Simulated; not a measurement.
# What r²SCAN and CCSD(T) cost for C5H7BS

C5H7BS (SMILES BC1=CCC(S)=C1) has 14 atoms, and is taken here as neutral and with spin multiplicity 1. A run at the CCSD(T)/def2-SVP level (137 basis functions) took 23 s, on 2 threads of an Intel Xeon Platinum 8375C (Ice Lake). Every run below took under a minute.

Neighbour distances include: C–S 1.76 Å, C–C 1.37 to 1.51 Å, B–C 1.54 Å, S–H 1.36 Å. Single points, run with an electronic-structure code. Hardware for each run: 2 threads of an Intel Xeon Platinum 8375C (Ice Lake).

| Method | Basis | Energy (hartree) | Correlation energy (hartree) | Wall time | Notes |
| --- | --- | --- | --- | --- | --- |
| MP2 | def2-TZVPP (326 functions) | −616.73785 | −1.07245 | 15 s | 11 frozen orbitals |
| CCSD(T) | def2-SVP (137 functions) | −616.26491 | −0.97424 | 23 s | 11 frozen orbitals |

No cost ratio is given, since the runs differ in settings.

Another geometry was used too. Neighbour distances include: C–S 1.78 Å, C–C 1.34 to 1.50 Å, B–C 1.54 Å, S–H 1.33 Å. Single point, computed with an electronic-structure code. Settings: def2-SVP (137 functions); no search from other starts. r²SCAN-D4 took 2.2 s on 2 threads of an Intel Xeon Platinum 8375C (Ice Lake). Result: energy −617.27919 hartree, HOMO–LUMO gap 3.09 eV.

The CCSD(T)/def2-SVP run was launched with `dft run input.yaml --threads 2 --pin off --max-ram 5220MiB --events-out events.jsonl --progress --plain --runs-dir runs`.

Times are wall-clock times, each measured once on a host shared with other jobs, which makes it rough. The program was a development build of December 2026, and later builds may differ in speed. Unless noted, its times include a search for a lower state from other starts. The results hold for the settings shown, and need not be converged.
